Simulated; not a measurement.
# What PBE and CCSD(T) cost for C2H4BrN

C2H4BrN (SMILES CN=CBr) has 8 atoms, and is taken here as neutral and with spin multiplicity 3, which need not be its ground state. A run at the CCSD(T)/def2-SVP level (94 basis functions) needed 3.5 min, on 1 thread of an Arm Neoverse V2. Every run below took under five minutes.

Neighbour distances: C–Br 1.89 Å, C–N 1.24 to 1.44 Å, C–H 1.09 to 1.10 Å. Single points, run with an electronic-structure code. Settings: def2-SVP (94 functions); unrestricted. Each one ran with 1 thread of an Arm Neoverse V2.

| Method | Energy (hartree) | Correlation energy (hartree) | Wall time | Notes |
| --- | --- | --- | --- | --- |
| BLYP | −2706.88585 | – | 35 s |  |
| PBE | −2706.36511 | – | 35 s |  |
| r²SCAN | −2706.83495 | – | 2.3 min |  |
| HF | −2704.34164 | – | 22 s |  |
| B3LYP | −2706.94745 | – | 50 s |  |
| BHLYP | −2706.82690 | – | 29 s |  |
| PBE0 | −2706.46621 | – | 30 s |  |
| MP2 | −2704.96291 | −0.62128 | 23 s | 12 frozen orbitals |
| CCSD(T) | −2705.02115 | −0.67951 | 3.5 min | 12 frozen orbitals |

No ratio to PBE is drawn for the higher levels, because of different settings or searches for a lower state. MP2 gives 91 % of the correlation energy of CCSD(T).

The CCSD(T) run was launched with `dft run in.yaml --threads 1 --pin off --max-ram 2610MiB --events-out events.jsonl --progress --plain --runs-dir runs`.

Times are wall-clock times, each measured once on a shared host, where other jobs can slow it. The program was a development build of December 2026, and later builds may differ in speed. Unless noted, its times include a search for a lower state from other starts. Results belong to these settings; their convergence is not shown here.
